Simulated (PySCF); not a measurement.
# How long does PBE0 take for C7H7FO2Si?

C7H7FO2Si (SMILES CC1=C([SiH3])C(=O)C(F)=CC1=O) has 18 atoms, and is taken here as neutral and with spin multiplicity 1. A run at the PBE0/def2-SVP level (193 basis functions) took 14 s in PySCF, on 1 thread of an AMD EPYC 7B13 (Zen 3). Every run below took under a minute.

Neighbour distances include: Si–C 1.91 Å, C–F 1.34 Å, C–O 1.21 to 1.22 Å, C–C 1.33 to 1.49 Å. NMR calculation with field gradients, computed with PySCF 2.14.0 (with in-house routines). Settings: pcSseg-1 (229 functions); density fitting; continuum solvent, chloroform. B97-2 took 41 s on 1 thread of an AMD EPYC 7B13 (Zen 3). Result: mean C shielding 45.1 ppm, mean H shielding 28.01 ppm, HOMO–LUMO gap 3.99 eV.

The geometry is the same as above. Single point, run with PySCF 2.14.0 (with in-house routines). Settings: def2-SVP (193 functions); density fitting; continuum solvent, chloroform. PBE0 took 14 s on 1 thread of an AMD EPYC 7B13 (Zen 3). Result: energy −809.53398 hartree, HOMO–LUMO gap 4.28 eV, dipole 1.97 D.

Times are wall-clock times, each measured once on a shared host, where other jobs can slow it. The results hold for the settings shown, and need not be converged.
